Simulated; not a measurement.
# How long does CCSD(T) take for MgAlNH4?

MgAlNH4 has 7 atoms, and is taken here as neutral and with spin multiplicity 1. A run at the CCSD(T)/def2-TZVPP level (161 basis functions) took 29 s, on 2 threads of an Arm Neoverse V2. Every run below took under a minute.

Neighbour distances include: Mg–Al 2.63 Å, Al–N 1.96 Å, Mg–N 2.14 Å, Al–H 1.61 Å. Single points, run with an electronic-structure code. Settings: def2-TZVPP (161 functions). Each one ran with 2 threads of an Arm Neoverse V2.

| Method | Energy (hartree) | Correlation energy (hartree) | HOMO–LUMO gap (eV) | Wall time | Notes |
| --- | --- | --- | --- | --- | --- |
| PBE-D4 | −499.35705 | – | – | 1.7 s |  |
| r²SCAN-D4 | −499.60005 | – | – | 3.4 s |  |
| B3LYP-D4 | −499.74556 | – | – | 2.4 s |  |
| PBE0-D4 | −499.40263 | – | 3.50 | 2.2 s |  |
| ωB97M-V | −499.62827 | – | – | 8.5 s |  |
| CCSD(T) | −498.88412 | −0.55612 | – | 29 s | 7 frozen orbitals |

At the same numerical settings on the same kind of machine, r²SCAN-D4 took about 2.0 times as long as PBE-D4, ωB97M-V about 5.0 times and CCSD(T) about 17 times.

The CCSD(T) run was launched with `dft run in.yaml --threads 2 --pin off --events-out ev --progress --plain --max-ram 4352MiB`.

Each time is the wall time of a single run on a shared host, where other jobs can slow it. The program was a development build of December 2026, and later builds may differ in speed. Unless noted, its times include a search for a lower state from other starts. Results belong to these settings; their convergence is not shown here.
